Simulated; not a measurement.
B2NH5O: results and run times by method

B2NH5O has 9 atoms, and is taken here as neutral and with spin multiplicity 1. A run at the r²SCAN-D4/def2-SVP level (81 basis functions) took 1.1 s, on 2 threads of an Arm Neoverse V1.

Neighbour distances include: B–O 1.45 to 1.63 Å, B–N 1.36 to 1.54 Å, B–B 2.09 Å, O–H 0.96 Å. Single points, computed with an electronic-structure code. Each one ran with 2 threads of an Arm Neoverse V1.

Method     Basis                    Energy (hartree)  Wall time  Notes
r²SCAN-D4  def2-SVP (81 functions)  −182.50981        1.1 s      no search from other starts
HF         STO-3G (25 functions)    −179.34760        0.10 s

No ratio is drawn from the two times, since the runs differ in settings.

The r²SCAN-D4/def2-SVP run was launched with:
    dft run input.yaml --threads 2 --pin off --max-ram 4350MiB --events-out events.jsonl --progress --plain --runs-dir runs

Times are wall-clock times, each measured once on a host shared with other jobs, which makes it rough. The times of the program are those of a development build of December 2026. Unless noted, its times include a search for a lower state from other starts. Results belong to these settings; their convergence is not shown here.
